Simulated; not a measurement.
# CH3FSe: results and run times by method

CH3FSe (SMILES FC[SeH]) has 6 atoms, and is taken here as neutral and with spin multiplicity 3, which need not be its ground state. A run at the PBE0/def2-TZVPD level (161 basis functions) took 24 s, on 1 thread of an Intel Xeon at 2.5 GHz (Skylake/Cascade Lake).

Neighbour distances: C–Se 1.96 Å, C–F 1.37 Å, Se–H 1.48 Å, C–H 1.10 Å. Single point, computed with an electronic-structure code. Settings: def2-TZVPD (161 functions); unrestricted. PBE0 took 24 s on 1 thread of an Intel Xeon at 2.5 GHz (Skylake/Cascade Lake). Result: energy −2540.75537 hartree.

Another geometry was used too. Neighbour distances: C–Se 1.99 Å, C–F 1.35 Å, Se–H 1.45 Å, C–H 1.09 Å. Single point, computed with an electronic-structure code. Settings: def2-SVP (75 functions); unrestricted; no search from other starts. r²SCAN-D4 took 5.1 s on 1 thread of an Intel Xeon at 2.5 GHz (Skylake/Cascade Lake). Result: energy −2540.64337 hartree.

The PBE0/def2-TZVPD run was launched with `dft run input.yaml --threads 1 --pin off --max-ram 2610MiB --events-out events.jsonl --progress --plain --runs-dir runs`.

Times are wall-clock times, each measured once on a shared host, where other jobs can slow it. The times of the program are those of a development build of December 2026. Unless noted, its times include a search for a lower state from other starts. The results hold for the settings shown, and need not be converged.
